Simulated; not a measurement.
CH2AlGaSi at 2 levels of theory: results, times and hardware

CH2AlGaSi (SMILES [AlH2][C]1=[Si-][Ga+]1) has 6 atoms, and is taken here as neutral and with spin multiplicity 3, which need not be its ground state. A run at the r²SCAN-D4/def2-SVP level (92 basis functions) finished in 4.5 s, on 2 threads of an Arm Neoverse V1. Every run below took under ten seconds.

Neighbour distances include: Ga–Si 2.67 Å, Ga–C 2.17 Å, Si–C 1.85 Å, Al–C 1.95 Å. Single points, run with an electronic-structure code. Settings: unrestricted. Each run used 2 threads of an Arm Neoverse V1.

Method     Basis                    Energy (hartree)  Wall time  Notes
r²SCAN-D4  def2-SVP (92 functions)  −2495.42308       4.5 s      no search from other starts
HF         STO-3G (43 functions)    −2464.04402       6.9 s

No cost ratio is given, since the runs differ in settings. ⟨S²⟩ of the unrestricted determinant reaches 2.78, against 2.00 for a pure spin state.

The r²SCAN-D4/def2-SVP run was launched with:
    dft run input.yaml --threads 2 --pin off --max-ram 4350MiB --events-out events.jsonl --progress --plain --runs-dir runs

Each time is the wall time of a single run on a host shared with other jobs, which makes it rough. The times of the program are those of a development build of December 2026. Unless noted, its times include a search for a lower state from other starts. Results belong to these settings; their convergence is not shown here.
